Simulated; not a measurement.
# Timings for Mo4Si2: PBE, MP2 and more

Mo4Si2 has 6 atoms, and is taken here with a charge of +1 and with spin multiplicity 2. A run at the MP2/def2-TZVP level (234 basis functions) took 29 s, on 4 threads of an Intel Xeon Platinum 8259CL (Cascade Lake), building on an earlier run. Every run below took under five minutes.

Neighbour distances: Mo–Mo 2.34 to 3.58 Å, Mo–Si 2.43 to 2.67 Å. Single points, computed with an electronic-structure code. Settings: def2-TZVP (234 functions); unrestricted; no search from other starts; core potential; started from an earlier run. Each run used 4 threads of an Intel Xeon Platinum 8259CL (Cascade Lake).

| Method | Energy (hartree) | Correlation energy (hartree) | Wall time | Notes |
| --- | --- | --- | --- | --- |
| PBE-D4 | −851.52111 | – | 11 s | also forces |
| revPBE-D4 | −851.81813 | – | 9.5 s |  |
| r²SCAN-D4 | −851.71818 | – | 53 s |  |
| PBE0-D4 | −851.31418 | – | 51 s |  |
| ωB97M-V | −851.10198 | – | 85 s |  |
| MP2 | −849.41952 | −1.73712 | 29 s | 10 frozen orbitals |

No ratio to PBE-D4 is drawn for the higher levels, since the runs differ in settings. ⟨S²⟩ of the unrestricted determinant reaches 8.51, against 0.75 for a pure spin state.

The MP2 run was launched with `dft run in.yaml --threads 4 --pin off --events-out ev --progress --plain --max-ram 4787MiB`.

Times are wall-clock times, each measured once on a shared host, where other jobs can slow it. The program was a development build of December 2026, and later builds may differ in speed. Results belong to these settings; their convergence is not shown here.
